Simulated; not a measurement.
Timings for C2H6SeSi: PBE, CCSD(T) and more

C2H6SeSi (SMILES C[SiH]1C[Se]1) has 10 atoms, and is taken here as neutral and with spin multiplicity 1. A run at the CCSD(T)/def2-TZVPP level (236 basis functions) needed 2.3 min, on 4 threads of an Arm Neoverse V1. Every run below took under five minutes.

Neighbour distances include: Si–Se 2.23 Å, C–Se 2.02 Å, Si–C 1.84 to 1.86 Å, Si–H 1.48 Å. Single points, run with an electronic-structure code. Each run used 4 threads of an Arm Neoverse V1.

Method     Basis                       Energy (hartree)  Correlation energy (hartree)  HOMO–LUMO gap (eV)  Dipole (D)  Wall time  Notes
PBE-D4     def2-TZVPP (236 functions)  −2770.31135       –                             4.33                2.24        2.6 s      also forces
r²SCAN-D4  def2-TZVPP (236 functions)  −2770.84258       –                             4.80                2.42        5.5 s      also forces
PBE0-D4    def2-TZVPP (236 functions)  −2770.43030       –                             6.35                –           3.3 s
ωB97M-V    def2-TZVPP (236 functions)  −2770.72204       –                             10.32               2.43        13 s       also forces
ωB97X-V    def2-TZVPP (236 functions)  −2770.63620       –                             10.72               –           8.5 s
B2PLYP     def2-TZVPP (236 functions)  −2770.34850       –                             –                   –           5.5 s      16 frozen orbitals
MP2        def2-QZVPP (453 functions)  −2769.19289       −1.07434                      –                   –           23 s       16 frozen orbitals
CCSD(T)    def2-TZVPP (236 functions)  −2768.86744       −0.80867                      –                   –           2.3 min    16 frozen orbitals

On like hardware and at like settings, r²SCAN-D4/def2-TZVPP took about 2.2 times as long as PBE-D4/def2-TZVPP, and ωB97M-V/def2-TZVPP about 4.9 times. No ratio to PBE-D4/def2-TZVPP is drawn for the other higher levels, since the runs differ in settings.

The CCSD(T)/def2-TZVPP run was launched with:
    dft run in.yaml --threads 4 --pin off --events-out ev --progress --plain --max-ram 10444MiB

Times are wall-clock times, each measured once on a shared host, where other jobs can slow it. The times of the program are those of a development build of December 2026. Unless noted, its times include a search for a lower state from other starts. Results belong to these settings; their convergence is not shown here.
